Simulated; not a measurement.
# How long does r²SCAN take for C2H8GaSi?

C2H8GaSi has 12 atoms, and is taken here as neutral and with spin multiplicity 2. A run at the r²SCAN-D4/def2-SVP level (118 basis functions) took 4.2 s, on 2 threads of an Intel Xeon Platinum 8488C (Sapphire Rapids). Every run below took under a minute.

Neighbour distances: Ga–Si 2.78 Å, Si–C 1.92 Å, Si–H 1.49 Å, C–H 1.09 Å. No bond of normal length joins C2H7GaSi and H, which come within 1.94 Å. Single points, run with an electronic-structure code. Settings: unrestricted. Each one ran with 2 threads of an Intel Xeon Platinum 8488C (Sapphire Rapids).

| Method | Basis | Energy (hartree) | Wall time | Notes |
| --- | --- | --- | --- | --- |
| r²SCAN-D4 | def2-SVP (118 functions) | −2294.82004 | 4.2 s | no search from other starts |
| HF | STO-3G (45 functions) | −2265.97839 | 11 s |  |

No cost ratio is given, since the runs differ in settings. ⟨S²⟩ of the unrestricted determinant reaches 1.77, against 0.75 for a pure spin state.

The r²SCAN-D4/def2-SVP run was launched with `dft run input.yaml --threads 2 --pin off --max-ram 4350MiB --events-out events.jsonl --progress --plain --runs-dir runs`.

Each time is the wall time of a single run on a shared host, where other jobs can slow it. The times of the program are those of a development build of December 2026. Unless noted, its times include a search for a lower state from other starts. Results belong to these settings; their convergence is not shown here.
